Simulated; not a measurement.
# The cost of calculations on C2H6B2FLi

C2H6B2FLi has 12 atoms, and is taken here as neutral and with spin multiplicity 1. A run at the r²SCAN-D4/def2-SVP level (109 basis functions) finished in 1.9 s, on 2 threads of an Intel Xeon at 2.7 GHz. Every run below took under ten seconds.

Neighbour distances include: B–F 1.39 Å, Li–F 1.78 Å, B–C 1.46 to 1.67 Å, Li–C 2.03 Å. Single points, computed with an electronic-structure code. Each one ran with 2 threads of an Intel Xeon at 2.7 GHz.

| Method | Basis | Energy (hartree) | Wall time | Notes |
| --- | --- | --- | --- | --- |
| r²SCAN-D4 | def2-SVP (109 functions) | −236.64718 | 1.9 s | no search from other starts |
| HF | STO-3G (36 functions) | −232.51781 | 0.25 s |  |

No ratio is drawn from the two times, since the runs differ in settings.

The r²SCAN-D4/def2-SVP run was launched with `dft run input.yaml --threads 2 --pin off --max-ram 4350MiB --events-out events.jsonl --progress --plain --runs-dir runs`.

Times are wall-clock times, each measured once on a shared host, where other jobs can slow it. The program was a development build of December 2026, and later builds may differ in speed. Unless noted, its times include a search for a lower state from other starts. Results belong to these settings; their convergence is not shown here.
